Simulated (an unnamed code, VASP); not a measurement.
# Timings for SiS3: PBE and r²SCAN

The system is a crystal of composition SiS3. A relaxation of cell and atoms at the r²SCAN level (8 atoms, 6×6×8 k mesh) finished in 1.9 h in VASP, with 1 MPI rank on a virtual AMD Turin.

Starting cell: 8 atoms, space group P6_3/mmc, edges of 6.058, 6.058 and 4.819 Å, angles of 90°, 90° and 120°, 19.15 Å³ per atom. Relaxation of cell and atoms, computed with VASP 6.6.1. Settings: plane waves to 600 eV with PAW (S, Si); a 6×6×8 k mesh; no spin polarisation. r²SCAN took 1.9 h with 1 MPI rank on a virtual AMD Turin. Result: relaxed volume 19.61 Å³/atom, no gap.

The time of r²SCAN includes a first step with PBE, which took 3.6 min. A busy host probably lengthened the run of r²SCAN.

Starting cell: 8 atoms, space group P6_3/mmc, edges of 7.426, 7.426 and 3.175 Å, angles of 90°, 90° and 120°, 18.95 Å³ per atom. Relaxation of cell and atoms, computed with the unnamed code. Settings: plane waves to 420 eV with PAW; a 6×6×12 k mesh; no spin polarisation; PBE. Result: relaxed volume 19.03 Å³/atom, no gap.

Each step of the r²SCAN run was launched with `mpirun -np 1 vasp_std > vasp.out`.

Times are wall-clock times, each measured once on a host shared with other jobs, which makes it rough. Results belong to these settings; their convergence is not shown here.
